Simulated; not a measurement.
What LDA and CCSD(T) cost for CH9B2GaSi

CH9B2GaSi has 14 atoms, and is taken here as neutral and with spin multiplicity 1. A run at the CCSD(T)/def2-TZVPP level (309 basis functions) finished in 6.6 s, on one NVIDIA H100 GPU and 2 threads of an AMD EPYC 7R13 (Zen 3). Every run below took under ten seconds.

Neighbour distances include: Ga–B 2.17 to 2.42 Å, Si–C 1.90 Å, B–C 1.51 Å, B–B 1.54 Å. Single points, computed with an electronic-structure code. Each run used one NVIDIA H100 GPU and 2 threads of an AMD EPYC 7R13 (Zen 3).

Method      Basis                        Energy (hartree)  Correlation energy (hartree)  HOMO–LUMO gap (eV)  Dipole (D)  Wall time  Notes
LDA         def2-TZVPP (309 functions)   −2302.35488       –                             3.14                –           4.0 s
revPBE-D4   def2-TZVPP (309 functions)   −2307.35271       –                             3.27                –           5.5 s
B97M-V      def2-TZVPP (309 functions)   −2307.13951       –                             3.60                –           6.5 s
r²SCAN      aug-pcseg-2 (454 functions)  −2307.48781       –                             –                   2.62        7.0 s      also forces
HSE06-D4    def2-TZVPP (309 functions)   −2307.03873       –                             4.26                –           6.0 s
PBE0-D4     def2-TZVPP (309 functions)   −2307.05378       –                             5.02                –           4.5 s
r²SCANh-D4  def2-TZVPP (309 functions)   −2307.43730       –                             4.31                –           4.0 s
B2PLYP      def2-TZVPP (309 functions)   −2306.95701       –                             –                   –           6.0 s      17 frozen orbitals
MP2         def2-QZVPP (600 functions)   −2305.71704       −1.03420                      –                   –           7.5 s      17 frozen orbitals
RPA@PBE     def2-TZVPP (309 functions)   −2305.88894       −1.33621                      –                   –           7.5 s      17 frozen orbitals
CCSD(T)     def2-TZVPP (309 functions)   −2305.47545       −0.84623                      –                   –           6.6 s      17 frozen orbitals

No ratio to LDA/def2-TZVPP is drawn for the higher levels, because of different settings or a GPU on a shared host. A busy host probably lengthened several of these runs.

The CCSD(T)/def2-TZVPP run was launched with:
    dft run in.yaml --threads 2 --pin off --events-out ev --progress --plain --max-ram 32768MiB --backend cuda --devices 0, --max-vram 18GiB

Times are wall-clock times, each measured once on a host shared with other jobs, which makes it rough. Other jobs may have used the GPU too. The times of the program are those of a development build of December 2026. Unless noted, its times include a search for a lower state from other starts. Results belong to these settings; their convergence is not shown here.
